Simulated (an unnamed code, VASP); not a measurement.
# Be8Se2S6: PBEsol and HSE06

The system is an interface cell of composition Be8Se2S6. A run at the HSE06+SOC level (16 atoms, 4×4×1 k mesh) took 2.3 min in the unnamed code, on 7 threads of an Arm Neoverse V2.

Cell: 16 atoms, edges of 3.421, 3.421 and 19.864 Å, angles of 90°. Single point with forces, populations and analysis of states, run with the unnamed code. Settings: plane waves to 420 eV with PAW; a 4×4×1 k mesh; noncollinear spin. HSE06+SOC took 2.3 min on 7 threads of an Arm Neoverse V2. Result: gap 3.24 eV, largest force 0.026 eV/Å.

The cell is the same as above. Single point with forces and stress, run with VASP 6.6.1. Settings: plane waves to 520 eV with PAW (Be, S, Se); a 6×6×1 k mesh; no spin polarisation; PBEsol. Result: gap 2.33 eV, largest force 0.012 eV/Å.

The HSE06+SOC run was launched with `dft run in.yaml --threads 7 --pin off --max-ram 13300MiB --runs-dir r --events-out ev --progress --plain`.

Times are wall-clock times, each measured once on a host shared with other jobs, which makes it rough. The unnamed code was a development build of December 2026, and later builds may differ in speed. With spin, its times can include a search for a lower state. Gaps lie between the cell's highest filled and lowest empty level on the k mesh. Results belong to these settings; their convergence is not shown here.
